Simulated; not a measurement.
# Ru3H4 at 3 levels of theory: results, times and hardware

Ru3H4 has 7 atoms, and is taken here with a charge of −1 and with spin multiplicity 2. A run at the PBE0-D4/def2-TZVPD level (156 basis functions) needed 17 s, on 4 threads of an Arm Neoverse V1, building on an earlier run. Every run below took under a minute.

Neighbour distances: Ru–Ru 2.27 to 2.49 Å, Ru–H 1.56 to 1.79 Å. Single points, run with an electronic-structure code. Settings: def2-TZVPD (156 functions); unrestricted; no search from other starts; core potential; started from an earlier run. Each run used 4 threads of an Arm Neoverse V1.

| Method | Energy (hartree) | Wall time |
| --- | --- | --- |
| PBE-D4 | −287.20363 | 12 s |
| r²SCAN-D4 | −287.20731 | 29 s |
| PBE0-D4 | −286.99990 | 17 s |

No ratio to PBE-D4 is drawn for r²SCAN-D4 or PBE0-D4, because of a start from an earlier run. The highest filled level lies above zero in at least one run, where the extra charge is then held only by the finite basis. ⟨S²⟩ of the unrestricted determinant reaches 1.80, against 0.75 for a pure spin state.

The PBE0-D4 run was launched with `dft run in.yaml --threads 4 --pin off --events-out ev --progress --plain --max-ram 3916MiB`.

Each time is the wall time of a single run on a host shared with other jobs, which makes it rough. The times of the program are those of a development build of December 2026. The results hold for the settings shown, and need not be converged.
